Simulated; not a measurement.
# SnSiH2OCl at 3 levels of theory: results, times and hardware

SnSiH2OCl (SMILES O[SiH]=[Sn][Cl]) has 6 atoms, and is taken here as neutral and with spin multiplicity 2. A run at the CCSD(T)/def2-SVP level (86 basis functions) finished in 20 s, on 2 threads of an Intel Xeon Platinum 8259CL (Cascade Lake).

Neighbour distances include: Sn–Cl 2.42 Å, Sn–Si 2.59 Å, Si–O 1.66 Å, Si–H 1.51 Å. Single points, computed with an electronic-structure code. Settings: unrestricted; core potential. Hardware for each run: 2 threads of an Intel Xeon Platinum 8259CL (Cascade Lake).

| Method | Basis | Energy (hartree) | Correlation energy (hartree) | Wall time | Notes |
| --- | --- | --- | --- | --- | --- |
| MP2 | def2-TZVPP (193 functions) | −1038.77413 | −0.83480 | 14 s | 15 frozen orbitals |
| CCSD(T) | def2-SVP (86 functions) | −1038.10716 | −0.54309 | 20 s | 15 frozen orbitals |

No cost ratio is given, since the runs differ in settings.

Another geometry was used too. Neighbour distances include: Sn–Cl 2.39 Å, Sn–Si 2.52 Å, Si–O 1.64 Å, Si–H 1.48 Å. Single point, computed with an electronic-structure code. Settings: def2-SVP (86 functions); unrestricted; no search from other starts; core potential. r²SCAN-D4 took 2.9 s on 2 threads of an Intel Xeon Platinum 8259CL (Cascade Lake). Result: energy −1040.16523 hartree.

The CCSD(T)/def2-SVP run was launched with `dft run input.yaml --threads 2 --pin off --max-ram 4350MiB --events-out events.jsonl --progress --plain --runs-dir runs`.

Times are wall-clock times, each measured once on a host shared with other jobs, which makes it rough. The program was a development build of December 2026, and later builds may differ in speed. Unless noted, its times include a search for a lower state from other starts. The results hold for the settings shown, and need not be converged.
